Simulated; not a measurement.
# Timings for Ge3Se2: PBE, CCSD(T) and more

Ge3Se2 has 5 atoms, and is taken here as neutral and with spin multiplicity 1. A run at the CCSD(T)/def2-SVP level (160 basis functions) finished in 52 s, on 4 threads of an Arm Neoverse V2, building on an earlier run. Every run below took under a minute.

Neighbour distances: Ge–Se 2.49 to 2.63 Å, Ge–Ge 2.64 Å. Single points, run with an electronic-structure code. Settings: no search from other starts. Each run used 4 threads of an Arm Neoverse V2.

| Method | Basis | Energy (hartree) | Correlation energy (hartree) | HOMO–LUMO gap (eV) | Dipole (D) | Wall time | Notes |
| --- | --- | --- | --- | --- | --- | --- | --- |
| BLYP-D4 | def2-TZVP (240 functions) | −11034.56791 | – | 2.42 | – | 4.1 s | started from an earlier run |
| PBE-D4 | def2-TZVP (240 functions) | −11032.65451 | – | 2.47 | – | 3.6 s | started from an earlier run |
| r²SCAN-D4 | def2-TZVP (240 functions) | −11034.23598 | – | 2.68 | – | 9.0 s | started from an earlier run |
| HF | 6-31G (135 functions) | −11024.10996 | – | 7.94 | – | 2.4 s |  |
| B3LYP-D4 | 6-31G (135 functions) | −11032.67122 | – | 3.58 | – | 3.5 s |  |
| PBE0-D4 | def2-TZVP (240 functions) | −11032.94481 | – | 3.86 | 0.35 | 18 s | started from an earlier run; also forces |
| ωB97M-V | def2-TZVP (240 functions) | −11033.67254 | – | 7.29 | – | 25 s | started from an earlier run |
| MP2 | def2-TZVP (240 functions) | −11027.16531 | −1.25872 | – | – | 11 s | 45 frozen orbitals; started from an earlier run |
| RPA@PBE | def2-TZVP (240 functions) | −11027.62090 | −1.82197 | – | – | 9.0 s | 45 frozen orbitals; started from an earlier run |
| CCSD(T) | def2-SVP (160 functions) | −11025.65675 | −1.14264 | – | – | 52 s | 45 frozen orbitals; started from an earlier run |

At the same numerical settings on the same kind of machine, B3LYP-D4/6-31G took about 1.4 times as long as HF/6-31G. No ratio to HF/6-31G is drawn for the other higher levels, since the runs differ in settings.

The CCSD(T)/def2-SVP run was launched with `dft run in.yaml --threads 4 --pin off --events-out ev --progress --plain --max-ram 4787MiB`.

Each time is the wall time of a single run on a shared host, where other jobs can slow it. The program was a development build of December 2026, and later builds may differ in speed. The results hold for the settings shown, and need not be converged.
